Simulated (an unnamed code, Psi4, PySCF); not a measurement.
# Timings for SeF6: PBE, CCSD(T) and more

SeF6 (SMILES F[Se](F)(F)(F)(F)F) has 7 atoms, and is taken here as neutral and with spin multiplicity 1. A run at the CCSD(T)/def2-TZVPP level (234 basis functions) took 3.7 s in the unnamed code, on one NVIDIA H100 GPU and 2 threads of an AMD EPYC 7R13 (Zen 3).

Neighbour distances: Se–F 1.69 Å. Single points, computed with the unnamed code.

| Method | Basis | Energy (hartree) | Correlation energy (hartree) | HOMO–LUMO gap (eV) | Wall time | Hardware | Notes |
| --- | --- | --- | --- | --- | --- | --- | --- |
| LDA | def2-TZVPP (234 functions) | −2993.65085 | – | 5.76 | 1.7 s | 2 threads, AMD EPYC 7R13 (Zen 3) |  |
| revPBE-D4 | def2-TZVPP (234 functions) | −3000.43220 | – | 5.99 | 2.7 s | 2 threads, AMD EPYC 7R13 (Zen 3) |  |
| B97M-V | def2-TZVPP (234 functions) | −3000.18251 | – | 7.12 | 9.0 s | 2 threads, AMD EPYC 7R13 (Zen 3) |  |
| r²SCAN-D4 | def2-TZVPP (234 functions) | −3000.58426 | – | – | 5.1 s | 4 threads, Arm Neoverse V1 |  |
| HSE06-D4 | def2-TZVPP (234 functions) | −2999.95566 | – | 8.56 | 6.0 s | 2 threads, AMD EPYC 7R13 (Zen 3) |  |
| LC-ωPBE | def2-TZVPP (234 functions) | −3000.17598 | – | 14.64 | 4.4 s | 2 threads, AMD EPYC 7R13 (Zen 3) |  |
| PBE0-D4 | def2-TZVPP (234 functions) | −2999.97550 | – | 9.36 | 4.8 s | 2 threads, AMD EPYC 7R13 (Zen 3) |  |
| PBE-QIDH | def2-TZVPP (234 functions) | −2999.58826 | – | – | 11 s | 2 threads, AMD EPYC 7R13 (Zen 3) | 15 frozen orbitals |
| MP2 | def2-QZVPP (431 functions) | −2998.98603 | −2.26699 | – | 3.6 s | 1 × NVIDIA H100 + 2 threads, AMD EPYC 7R13 (Zen 3) | 15 frozen orbitals |
| RPA@PBE | def2-TZVPP (234 functions) | −2999.18481 | −2.66945 | – | 8.1 s | 2 threads, AMD EPYC 7R13 (Zen 3) | 15 frozen orbitals |
| CCSD(T) | def2-TZVPP (234 functions) | −2998.50330 | −1.86549 | – | 3.7 s | 1 × NVIDIA H100 + 2 threads, AMD EPYC 7R13 (Zen 3) | 15 frozen orbitals |

At the same numerical settings on the same kind of machine, PBE0-D4/def2-TZVPP took about 2.9 times as long as LDA/def2-TZVPP, PBE-QIDH/def2-TZVPP about 6.3 times and RPA@PBE/def2-TZVPP about 4.8 times. No ratio to LDA/def2-TZVPP is drawn for some of the others, because of different hardware or settings or possibly different loads on the hosts.

Neighbour distances: Se–F 1.69 Å. Single points, run with Psi4 1.11. Settings: def2-SVP (116 functions).

| Method | Energy (hartree) | Correlation energy (hartree) | HOMO–LUMO gap (eV) | Notes |
| --- | --- | --- | --- | --- |
| BLYP | −2999.72788 | – | 5.75 | also forces |
| r²SCAN | −2999.49971 | – | 6.62 | also forces |
| HF | −2995.52849 | – | 20.23 | also forces |
| M06-2X | −2999.56278 | – | 13.29 | also forces |
| DSD-PBEP86 | −2997.92911 | – | – | 15 frozen orbitals; density fitting for correlation |
| MP2 | −2996.92635 | −1.39787 | – | 15 frozen orbitals |
| MP3 | −2996.89965 | −1.37116 | – | 15 frozen orbitals |

Another geometry was used too. Neighbour distances: Se–F 1.70 Å. Single points, run with PySCF 2.14.0. Settings: density fitting. Each one ran with 4 threads of an Intel Xeon at 2.5 GHz (Skylake/Cascade Lake).

| Method | Basis | Energy (hartree) | Correlation energy (hartree) | HOMO–LUMO gap (eV) | Notes |
| --- | --- | --- | --- | --- | --- |
| PBE-D4 | def2-TZVPP (234 functions) | −2999.92342 | – | 5.54 |  |
| r²SCAN-D4 | def2-TZVPP (234 functions) | −3000.58463 | – | 6.34 |  |
| ωB97M-V | def2-TZVPP (234 functions) | −3000.55050 | – | 13.83 |  |
| B2PLYP | def2-TZVPP (234 functions) | −3000.12850 | – | – | 15 frozen orbitals |
| MP2 | cc-pVTZ (223 functions) | −2998.42609 | −1.79143 | – | 15 frozen orbitals |
| CCSD(T) | cc-pVDZ (111 functions) | −2997.64279 | −1.33967 | – | 15 frozen orbitals |

Neighbour distances at the start: Se–F 1.73 Å. Geometry optimisations, run with the unnamed code.

| Method | Basis | Energy (hartree) | Wall time | Hardware |
| --- | --- | --- | --- | --- |
| r²SCAN-D4 | def2-SVP (116 functions) | −2999.50408 | 34 s | 1 thread, Intel Xeon Platinum 8375C (Ice Lake) |
| PBE0-D4 | def2-TZVPP (234 functions) | −2999.97550 | 28 s | 4 threads, Arm Neoverse V1 |

No cost ratio is given, since the runs differ in hardware and settings.

The CCSD(T)/def2-TZVPP run was launched with `dft run in.yaml --threads 2 --pin off --events-out ev --progress --plain --max-ram 20480MiB --backend cuda --devices 0, --max-vram 18GiB`.

Each time is the wall time of a single run on a host shared with other jobs, which makes it rough. Other jobs may have used the GPU too. The unnamed code was a development build of December 2026, and later builds may differ in speed. Unless noted, its times include a search for a lower state from other starts. Results belong to these settings; their convergence is not shown here.
